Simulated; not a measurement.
# How long does r²SCAN take for C5H7ClO?

C5H7ClO (SMILES ClCC1=COCC1) has 14 atoms, and is taken here as neutral and with spin multiplicity 1. A run at the r²SCAN-D4/def2-SVP level (137 basis functions) needed 1.6 s, on 4 threads of an Arm Neoverse V1. Every run below took under ten seconds.

Neighbour distances: C–Cl 1.78 Å, C–O 1.36 to 1.43 Å, C–C 1.33 to 1.54 Å, C–H 1.07 to 1.09 Å. Single points, run with an electronic-structure code. Each one ran with 4 threads of an Arm Neoverse V1.
- r²SCAN-D4 (def2-SVP, 137 functions; no search from other starts): 1.6 s; energy −729.60774 hartree
- HF (STO-3G, 46 functions): 0.18 s; energy −719.51585 hartree

No ratio is drawn from the two times, since the runs differ in settings.

The r²SCAN-D4/def2-SVP run was launched with `dft run input.yaml --threads 4 --pin off --max-ram 7830MiB --events-out events.jsonl --progress --plain --runs-dir runs`.

Times are wall-clock times, each measured once on a shared host, where other jobs can slow it. The times of the program are those of a development build of December 2026. Unless noted, its times include a search for a lower state from other starts. Results belong to these settings; their convergence is not shown here.
